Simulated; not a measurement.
# LaMnFeSi2: results and run times by method

The system is a crystal of composition LaMnFeSi2. A relaxation of cell and atoms at the r²SCAN level (5 atoms, 8×8×8 k mesh) took 2.5 min, on 8 threads of an Arm Neoverse V2. Every run below took under five minutes.

Starting cell: 5 atoms, space group I-4m2, edges of 5.937 Å, angles of 140.3°, 140.3° and 57.5°, 16.96 Å³ per atom. Relaxations of cell and atoms, run with an electronic-structure code. Further output: populations. Settings: spin-polarised.

| Method | Basis | k mesh | Relaxed volume (Å³/atom) | Gap (eV) | Net moment (μB) | Wall time | Hardware | Notes |
| --- | --- | --- | --- | --- | --- | --- | --- | --- |
| PBE | PAW, 420 eV | 12×12×12 | 16.80 | none | 2.62 | 45 s | 8 threads, Intel Xeon 6975P-C (Granite Rapids) |  |
| PBEsol | PAW, 420 eV | 12×12×12 | 16.18 | none | 2.55 | 86 s | 8 threads, Intel Xeon 6975P-C (Granite Rapids) | also fields on a grid |
| r²SCAN | PAW, 500 eV | 8×8×8 | 17.99 | none | 6.21 | 2.5 min | 8 threads, Arm Neoverse V2 |  |

No ratio to PBE is drawn for r²SCAN, since the runs differ in hardware and settings.

The r²SCAN run was launched with `dft run input.yaml --threads 8 --pin off --max-ram 14336MiB --backend cpu --events-out ev --progress --plain --runs-dir out`.

Times are wall-clock times, each measured once on a shared host, where other jobs can slow it. The times of the program are those of a development build of December 2026. With spin, its times can include a search for a lower state. Some runs may not have reached the lowest state. Results belong to these settings; their convergence is not shown here.
